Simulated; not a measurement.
# How long does PBE0 take for LiSi2H4F?

LiSi2H4F (SMILES [Li][SiH2][SiH2]F) has 8 atoms, and is taken here as neutral and with spin multiplicity 3, which need not be its ground state. A run at the PBE0/def2-TZVPD level (179 basis functions) needed 66 s, on 1 thread of an Intel Xeon at 2.5 GHz (Skylake/Cascade Lake).

Neighbour distances: Si–Si 2.33 Å, Si–F 1.64 Å, Li–Si 2.47 Å, Si–H 1.50 to 1.51 Å. Single point, computed with an electronic-structure code. Settings: def2-TZVPD (179 functions); unrestricted. PBE0 took 66 s on 1 thread of an Intel Xeon at 2.5 GHz (Skylake/Cascade Lake). Result: energy −688.39115 hartree.

Another geometry was used too. Neighbour distances: Si–Si 2.30 Å, Si–F 1.62 Å, Li–Si 2.47 Å, Si–H 1.46 to 1.49 Å. Single point, run with an electronic-structure code. Settings: def2-SVP (79 functions); unrestricted; no search from other starts. r²SCAN-D4 took 10 s on 1 thread of an Intel Xeon at 2.5 GHz (Skylake/Cascade Lake). Result: energy −688.30169 hartree.

The PBE0/def2-TZVPD run was launched with `dft run input.yaml --threads 1 --pin off --max-ram 2610MiB --events-out events.jsonl --progress --plain --runs-dir runs`.

Each time is the wall time of a single run on a shared host, where other jobs can slow it. The program was a development build of December 2026, and later builds may differ in speed. Unless noted, its times include a search for a lower state from other starts. Results belong to these settings; their convergence is not shown here.
